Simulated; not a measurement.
# Timings for MgSe: PBE, PBE0 and more

The system is a crystal of composition MgSe. A run at the PBE0 level (2 atoms, 5×5×3 k mesh) finished in 8.6 s, on one NVIDIA H100 GPU and 2 threads of an AMD EPYC 7R13 (Zen 3). Every run below took under ten minutes.

Cell: 2 atoms, space group Pmmm, edges of 3.054, 3.112 and 4.877 Å, angles of 90°, 23.18 Å³ per atom. Single points with forces and stress, computed with an electronic-structure code. Settings: no spin polarisation.

| Method | Basis | k mesh | Gap (eV) | Pressure (GPa) | Wall time | Hardware | Notes |
| --- | --- | --- | --- | --- | --- | --- | --- |
| PBE | PAW, 420 eV | 9×9×6 | none | −0.2 | 2.3 s | 2 threads, Arm Neoverse V1 |  |
| r²SCAN | PAW, 500 eV | 9×9×6 | none | −0.9 | 12 s | 2 threads, Arm Neoverse V1 | also bands on a path and band characters |
| HF | PAW, 420 eV | 5×5×3 | none | 1.3 | 20 s | 2 threads, Arm Neoverse V1 |  |
| PBE0 | PAW, 420 eV | 5×5×3 | none | −1.9 | 8.6 s | 1 × NVIDIA H100 + 2 threads, AMD EPYC 7R13 (Zen 3) | also fields on a grid |
| r²SCAN0 | PAW, 500 eV | 5×5×3 | none | −2.3 | 21 s | 2 threads, Arm Neoverse V1 |  |
| r²SCAN50 | PAW, 500 eV | 5×5×3 | none | −3.3 | 26 s | 2 threads, Arm Neoverse V1 |  |
| r²SCANh | PAW, 500 eV | 5×5×3 | none | −1.7 | 20 s | 2 threads, Arm Neoverse V1 |  |

No ratio to PBE is drawn for the higher levels, since the runs differ in hardware or settings.

The starting cell is the same as above. Relaxations of cell and atoms, run with an electronic-structure code. Settings: plane waves to 420 eV with PAW; no spin polarisation.

| Method | k mesh | Relaxed volume (Å³/atom) | Gap (eV) | Wall time | Hardware |
| --- | --- | --- | --- | --- | --- |
| PBE | 6×6×4 | 36.56 | 1.43 | 18 s | 1 thread, AMD EPYC 9R45 (Zen 5) |
| HSE06 | 5×5×3 | 41.76 | 2.96 | 5.6 min | 1 × NVIDIA H100 + 2 threads, AMD EPYC 7R13 (Zen 3) |

No cost ratio is given, since the runs differ in hardware and settings.

The r²SCANh run was launched with `dft run input.yaml --threads 2 --pin off --max-ram 5632MiB --backend cpu --events-out ev --progress --plain --runs-dir out`.

Each time is the wall time of a single run on a host shared with other jobs, which makes it rough. Other jobs may have used the GPU too. The program was a development build of December 2026, and later builds may differ in speed. Gaps are read on the k mesh, which can miss the band edges. The results hold for the settings shown, and need not be converged.
